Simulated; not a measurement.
What r²SCAN and CCSD(T) cost for Si2NH4F

Si2NH4F (SMILES F[SiH2]N[SiH]) has 8 atoms, and is taken here as neutral and with spin multiplicity 1. A run at the CCSD(T)/def2-TZVP level (160 basis functions) finished in 36 s, on 2 threads of an Intel Xeon at 2.5 GHz (Skylake/Cascade Lake).

Neighbour distances: Si–F 1.63 Å, Si–N 1.74 to 1.75 Å, Si–H 1.48 to 1.54 Å, N–H 1.02 Å. Single points, computed with an electronic-structure code. Hardware for each run: 2 threads of an Intel Xeon at 2.5 GHz (Skylake/Cascade Lake).

Method   Basis                       Energy (hartree)  Correlation energy (hartree)  HOMO–LUMO gap (eV)  Dipole (D)  Wall time  Notes
PBE0     def2-TZVPD (199 functions)  −735.73550        –                             4.62                1.69        16 s       also forces
CCSD(T)  def2-TZVP (160 functions)   −734.98464        −0.73336                      –                   –           36 s       12 frozen orbitals

No ratio is drawn from the two times, since the runs differ in settings.

Another geometry was used too. Neighbour distances: Si–F 1.61 Å, Si–N 1.72 to 1.73 Å, Si–H 1.45 to 1.50 Å, N–H 1.01 Å. Single point, computed with an electronic-structure code. Settings: def2-SVP (84 functions); no search from other starts. r²SCAN-D4 took 3.9 s on 2 threads of an Intel Xeon at 2.5 GHz (Skylake/Cascade Lake). Result: energy −735.60553 hartree.

The CCSD(T)/def2-TZVP run was launched with:
    dft run input.yaml --threads 2 --pin off --max-ram 4350MiB --events-out events.jsonl --progress --plain --runs-dir runs

Each time is the wall time of a single run on a host shared with other jobs, which makes it rough. The program was a development build of December 2026, and later builds may differ in speed. Unless noted, its times include a search for a lower state from other starts. Results belong to these settings; their convergence is not shown here.
